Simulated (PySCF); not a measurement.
# C9H12Si at 2 levels of theory: results, times and hardware

C9H12Si (SMILES C#CC1=C[SiH2]C(C(C)C)=C1) has 22 atoms, and is taken here as neutral and with spin multiplicity 1. An NMR calculation at the ωB97X-D/pcSseg-1 level (237 basis functions) took 51 s in PySCF, on 1 thread of an Intel Xeon 6975P-C (Granite Rapids). Every run below took under a minute.

Neighbour distances: Si–C 1.88 to 1.90 Å, C–C 1.20 to 1.53 Å, Si–H 1.46 Å, C–H 1.05 to 1.10 Å. NMR calculation, computed with PySCF 2.14.0 (with in-house routines). Settings: pcSseg-1 (237 functions); density fitting; continuum solvent, tetrahydrofuran. ωB97X-D took 51 s on 1 thread of an Intel Xeon 6975P-C (Granite Rapids). Result: mean C shielding 90.9 ppm, mean H shielding 28.83 ppm, HOMO–LUMO gap 8.15 eV.

Another geometry was used too. Neighbour distances: Si–C 1.86 to 1.89 Å, C–C 1.20 to 1.54 Å, Si–H 1.45 Å, C–H 1.06 to 1.10 Å. NMR calculation, run with PySCF 2.14.0 (with in-house routines). Settings: def2-SVP (204 functions); density fitting. HCTH407 took 44 s on 1 thread of an Intel Xeon 6975P-C (Granite Rapids). Result: mean C shielding 102.1 ppm, mean H shielding 28.80 ppm, HOMO–LUMO gap 2.90 eV.

Times are wall-clock times, each measured once on a shared host, where other jobs can slow it. Results belong to these settings; their convergence is not shown here.
